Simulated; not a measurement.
# C5H3ClN2: results and run times by method

C5H3ClN2 (SMILES N#Cc1cc[nH]c1Cl) has 11 atoms, and is taken here as neutral and with spin multiplicity 1. A run at the CCSD(T)/def2-SVP level (131 basis functions) took 11 s, on 2 threads of an AMD EPYC 9R45 (Zen 5). Every run below took under a minute.

Neighbour distances include: C–Cl 1.71 Å, C–N 1.18 to 1.38 Å, C–C 1.38 to 1.44 Å, N–H 1.02 Å. Single points, run with an electronic-structure code. Hardware for each run: 2 threads of an AMD EPYC 9R45 (Zen 5).
- MP2 (def2-TZVPP, 301 functions; 12 frozen orbitals): 5.4 s; energy −760.93232 hartree, correlation energy −1.35805 hartree
- CCSD(T) (def2-SVP, 131 functions; 12 frozen orbitals): 11 s; energy −760.25720 hartree, correlation energy −1.17768 hartree

No cost ratio is given, since the runs differ in settings.

Another geometry was used too. Neighbour distances include: C–Cl 1.71 Å, C–N 1.15 to 1.37 Å, C–C 1.36 to 1.42 Å, N–H 1.01 Å. Single point, computed with an electronic-structure code. Settings: def2-SVP (131 functions); no search from other starts. r²SCAN-D4 took 0.94 s on 2 threads of an AMD EPYC 9R45 (Zen 5). Result: energy −761.44959 hartree, HOMO–LUMO gap 4.78 eV.

The CCSD(T)/def2-SVP run was launched with `dft run input.yaml --threads 2 --pin off --max-ram 5220MiB --events-out events.jsonl --progress --plain --runs-dir runs`.

Times are wall-clock times, each measured once on a host shared with other jobs, which makes it rough. The program was a development build of December 2026, and later builds may differ in speed. Unless noted, its times include a search for a lower state from other starts. Results belong to these settings; their convergence is not shown here.
